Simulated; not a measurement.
How long does CCSD(T) take for Si4N4O2?

Si4N4O2 has 10 atoms, and is taken here as neutral and with spin multiplicity 1. A run at the CCSD(T)/def2-SVP level (156 basis functions) needed 44 s, on 4 threads of an Arm Neoverse V1, building on an earlier run. Every run below took under a minute.

Neighbour distances: Si–Si 2.36 to 2.37 Å, Si–O 1.52 Å, Si–N 1.64 to 1.85 Å. Single points, run with an electronic-structure code. Settings: no search from other starts. Hardware for each run: 4 threads of an Arm Neoverse V1.

Method     Basis                      Energy (hartree)  Correlation energy (hartree)  HOMO–LUMO gap (eV)  Wall time  Notes
BLYP-D4    def2-TZVP (334 functions)  −1527.72382       –                             2.63                5.5 s      started from an earlier run
PBE-D4     def2-TZVP (334 functions)  −1526.78411       –                             2.67                7.0 s      started from an earlier run; also forces
r²SCAN-D4  def2-TZVP (334 functions)  −1527.46409       –                             3.14                12 s       started from an earlier run
HF         6-31G (106 functions)      −1522.67728       –                             11.04               0.90 s
B3LYP-D4   def2-TZVP (334 functions)  −1527.81359       –                             4.42                12 s       started from an earlier run
LC-ωPBE    def2-TZVP (334 functions)  −1527.08395       –                             9.89                8.0 s      started from an earlier run
PBE0-D4    def2-TZVP (334 functions)  −1526.85353       –                             4.93                15 s       started from an earlier run
MP2        def2-TZVP (334 functions)  −1525.20288       −1.68412                      –                   13 s       26 frozen orbitals; started from an earlier run
RPA@PBE    def2-TZVP (334 functions)  −1525.92015       −2.55979                      –                   15 s       26 frozen orbitals; started from an earlier run
CCSD(T)    def2-SVP (156 functions)   −1524.01365       −1.41970                      –                   44 s       26 frozen orbitals; started from an earlier run

No ratio to PBE-D4/def2-TZVP is drawn for the higher levels, since the runs differ in settings.

The CCSD(T)/def2-SVP run was launched with:
    dft run in.yaml --threads 4 --pin off --events-out ev --progress --plain --max-ram 4787MiB

Each time is the wall time of a single run on a shared host, where other jobs can slow it. The program was a development build of December 2026, and later builds may differ in speed. The results hold for the settings shown, and need not be converged.
